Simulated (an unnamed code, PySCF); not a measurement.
# AlSi2H7O2: results and run times by method

AlSi2H7O2 (SMILES [SiH3][O][AlH][O][SiH3]) has 12 atoms, and is taken here as neutral and with spin multiplicity 1. A run at the PBE0/def2-SVP level (117 basis functions) needed 64 s in PySCF, on 1 thread of an Intel Xeon at 2.7 GHz.

Neighbour distances: Si–O 1.63 Å, Al–O 1.68 Å, Si–H 1.49 Å, Al–H 1.56 Å. Single points, run with PySCF 2.14.0. Each one ran with 1 thread of an Intel Xeon at 2.7 GHz.

| Method | Basis | Energy (hartree) | Correlation energy (hartree) | HOMO–LUMO gap (eV) | Dipole (D) | Wall time | Notes |
| --- | --- | --- | --- | --- | --- | --- | --- |
| PBE | def2-TZVP (215 functions) | −975.73269 | – | 5.93 | 0.27 | 5.0 min | also forces |
| HF | def2-SVP (117 functions) | −973.40815 | – | 14.74 | 0.06 | 16 s | also forces |
| B3LYP | 6-31G* (101 functions) | −976.25399 | – | 7.76 | 0.08 | 60 s | Cartesian functions; also forces |
| PBE0 | def2-SVP (117 functions) | −975.33503 | – | 8.30 | 0.01 | 64 s | also forces |
| CCSD | 3-21G (71 functions) | −968.96284 | −0.40998 | – | – | 6.6 s | 17 frozen orbitals |

On like hardware and at like settings, PBE0/def2-SVP took about 4.1 times as long as HF/def2-SVP. No ratio to HF/def2-SVP is drawn for B3LYP/6-31G* or CCSD/3-21G, since the runs differ in settings.

Neighbour distances at the start: Si–O 1.68 Å, Al–O 1.78 Å, Si–H 1.46 Å, Al–H 1.56 Å. Geometry optimisations, computed with the unnamed code.

| Method | Basis | Energy (hartree) | Dipole (D) |
| --- | --- | --- | --- |
| PBE | 6-31G (71 functions) | −975.42427 | 0.71 |
| r²SCAN-D4 | STO-3G (44 functions) | −964.33953 | 0.77 |
| B3LYP | def2-SVP (117 functions) | −975.93810 | 0.09 |

No ratio to PBE/6-31G is drawn for r²SCAN-D4/STO-3G or B3LYP/def2-SVP, since the runs differ in hardware and settings.

The PBE0/def2-SVP run was launched with `OMP_NUM_THREADS=1 python input.py`.

Each time is the wall time of a single run on a shared host, where other jobs can slow it. The unnamed code was a development build of December 2026. Results belong to these settings; their convergence is not shown here.
